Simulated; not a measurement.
# RbBH4: results and run times by method

The system is a crystal of composition RbBH4. A run at the r²SCAN level (6 atoms, 10×10×10 k mesh) needed 25 s, on 1 thread of an Arm Neoverse V2. Every run below took under a minute.

Starting cell: 6 atoms, space group Immm, edges of 4.951 Å, angles of 131.4°, 106.4° and 93.2°, 13.70 Å³ per atom. Relaxation of cell and atoms, run with an electronic-structure code. Settings: plane waves to 420 eV with PAW; a 10×10×10 k mesh; no spin polarisation. PBE took 53 s on 1 thread of an Arm Neoverse V2. Result: relaxed volume 13.79 Å³/atom, no gap.

Another cell: 6 atoms, space group Immm, edges of 4.956 Å, angles of 131°, 106.8° and 93.1°, 13.79 Å³ per atom. Single point with forces and stress, computed with an electronic-structure code. Settings: plane waves to 500 eV with PAW; a 10×10×10 k mesh; no spin polarisation. r²SCAN took 25 s on 1 thread of an Arm Neoverse V2. Result: no gap, pressure −0.9 GPa, largest force 0.169 eV/Å.

The r²SCAN run was launched with `dft run input.yaml --threads 1 --pin off --max-ram 2560MiB --backend cpu --events-out ev --progress --plain --runs-dir out`.

Each time is the wall time of a single run on a host shared with other jobs, which makes it rough. The program was a development build of December 2026, and later builds may differ in speed. Results belong to these settings; their convergence is not shown here.
